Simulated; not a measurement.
The cost of calculations on Pd2S2

Pd2S2 has 4 atoms, and is taken here as neutral and with spin multiplicity 1. A run at the RPA@PBE/def2-TZVP level (154 basis functions) needed 8.0 s, on 4 threads of an Arm Neoverse V1, building on an earlier run.

Neighbour distances: Pd–Pd 2.77 Å, Pd–S 2.21 Å. Single points, run with an electronic-structure code. Settings: def2-TZVP (154 functions); no search from other starts; core potential; started from an earlier run. Each run used 4 threads of an Arm Neoverse V1.

Method     Energy (hartree)  Correlation energy (hartree)  HOMO–LUMO gap (eV)  Wall time  Notes
PBE-D4     −1052.03336       –                             0.13                1.8 s
r²SCAN-D4  −1052.34608       –                             0.23                5.5 s
HF         −1049.09913       –                             6.77                6.0 s
B3LYP-D4   −1052.41042       –                             1.52                2.9 s
HSE06-D4   −1051.96707       –                             1.05                3.1 s
ωB97M-V    −1052.05283       –                             5.81                32 s
RPA@PBE    −1050.99495       −2.00440                      –                   8.0 s      10 frozen orbitals

No ratio to PBE-D4 is drawn for the higher levels, because of a start from an earlier run.

The RPA@PBE run was launched with:
    dft run in.yaml --threads 4 --pin off --events-out ev --progress --plain --max-ram 3916MiB

Each time is the wall time of a single run on a shared host, where other jobs can slow it. The times of the program are those of a development build of December 2026. The results hold for the settings shown, and need not be converged.
